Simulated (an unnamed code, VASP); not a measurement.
# Cd2SnS4: results and run times by method

The system is a crystal of composition Cd2SnS4. A relaxation of cell and atoms at the r²SCAN+rVV10 level (7 atoms, 6×6×6 k mesh) needed 1.9 h in VASP, with 1 MPI rank on an Intel Xeon (Emerald Rapids).

Starting cell: 7 atoms, space group I-42m, edges of 6.742 Å, angles of 129°, 129° and 75.1°, 25.78 Å³ per atom. Relaxation of cell and atoms, run with VASP 6.6.1. Settings: plane waves to 550 eV with PAW (Cd, S, Sn_d); a 6×6×6 k mesh; no spin polarisation. r²SCAN+rVV10 took 1.9 h with 1 MPI rank on an Intel Xeon (Emerald Rapids). Result: relaxed volume 26.03 Å³/atom, gap 2.03 eV.

The time of r²SCAN+rVV10 includes a first relaxation with PBE, which took 46 min.

Starting cell: 7 atoms, space group I-42m, edges of 7.136 Å, angles of 132.9°, 132.9° and 68.8°, 27.34 Å³ per atom. Relaxation of cell and atoms, computed with the unnamed code. Settings: plane waves to 420 eV with PAW; a 6×6×6 k mesh; no spin polarisation. PBEsol result: relaxed volume 25.78 Å³/atom, gap 1.53 eV.

Each step of the r²SCAN+rVV10 run was launched with `mpirun -np 1 vasp_std > vasp.out`.

Each time is the wall time of a single run on a shared host, where other jobs can slow it. Gaps are read on the k mesh, which can miss the band edges. Results belong to these settings; their convergence is not shown here.
